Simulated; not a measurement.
# Timings for C4H3ClF2O2: r²SCAN, CCSD(T) and more

C4H3ClF2O2 (SMILES O=C(O)C=CC(F)(F)Cl) has 12 atoms, and is taken here as neutral and with spin multiplicity 1. A run at the CCSD(T)/def2-SVP level (145 basis functions) needed 52 s, on 4 threads of an Arm Neoverse V1. Every run below took under a minute.

Neighbour distances include: C–Cl 1.81 Å, C–F 1.34 to 1.36 Å, C–O 1.22 to 1.36 Å, C–C 1.35 to 1.51 Å. Single points, computed with an electronic-structure code. Hardware for each run: 4 threads of an Arm Neoverse V1.
- MP2 (def2-TZVPP, 332 functions; 13 frozen orbitals): 11 s; energy −963.30426 hartree, correlation energy −1.77813 hartree
- CCSD(T) (def2-SVP, 145 functions; 13 frozen orbitals): 52 s; energy −962.23121 hartree, correlation energy −1.46990 hartree

No ratio is drawn from the two times, since the runs differ in settings.

Another geometry was used too. Neighbour distances include: C–Cl 1.80 Å, C–F 1.34 to 1.35 Å, C–O 1.20 to 1.33 Å, C–C 1.33 to 1.49 Å. Single point, computed with an electronic-structure code. Settings: def2-SVP (145 functions); no search from other starts. r²SCAN-D4 took 2.2 s on 4 threads of an Arm Neoverse V1. Result: energy −963.75845 hartree.

The CCSD(T)/def2-SVP run was launched with `dft run input.yaml --threads 4 --pin off --max-ram 7830MiB --events-out events.jsonl --progress --plain --runs-dir runs`.

Each time is the wall time of a single run on a shared host, where other jobs can slow it. The times of the program are those of a development build of December 2026. Unless noted, its times include a search for a lower state from other starts. The results hold for the settings shown, and need not be converged.
